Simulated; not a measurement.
How long does CCSD(T) take for C3H6OSi?

C3H6OSi has 11 atoms, and is taken here as neutral and with spin multiplicity 1. A run at the CCSD(T)/def2-SVP level (104 basis functions) finished in 12 s, on 2 threads of an Intel Xeon at 2.7 GHz. Every run below took under a minute.

Neighbour distances include: Si–O 1.67 Å, Si–C 1.86 to 2.30 Å, C–C 1.35 to 1.52 Å, Si–H 1.49 Å. Single points, computed with an electronic-structure code. Hardware for each run: 2 threads of an Intel Xeon at 2.7 GHz.

Method   Basis                       Energy (hartree)  Correlation energy (hartree)  HOMO–LUMO gap (eV)  Dipole (D)  Wall time  Notes
PBE0     def2-TZVPD (248 functions)  −482.39725        –                             7.27                1.76        11 s       also forces
MP2      def2-TZVPP (250 functions)  −481.83935        −0.84385                      –                   –           8.1 s      9 frozen orbitals
CCSD(T)  def2-SVP (104 functions)    −481.40841        −0.74807                      –                   –           12 s       9 frozen orbitals

No ratio to PBE0/def2-TZVPD is drawn for MP2/def2-TZVPP or CCSD(T)/def2-SVP, since the runs differ in settings.

The CCSD(T)/def2-SVP run was launched with:
    dft run input.yaml --threads 2 --pin off --max-ram 4350MiB --events-out events.jsonl --progress --plain --runs-dir runs

Each time is the wall time of a single run on a host shared with other jobs, which makes it rough. The program was a development build of December 2026, and later builds may differ in speed. Unless noted, its times include a search for a lower state from other starts. Results belong to these settings; their convergence is not shown here.
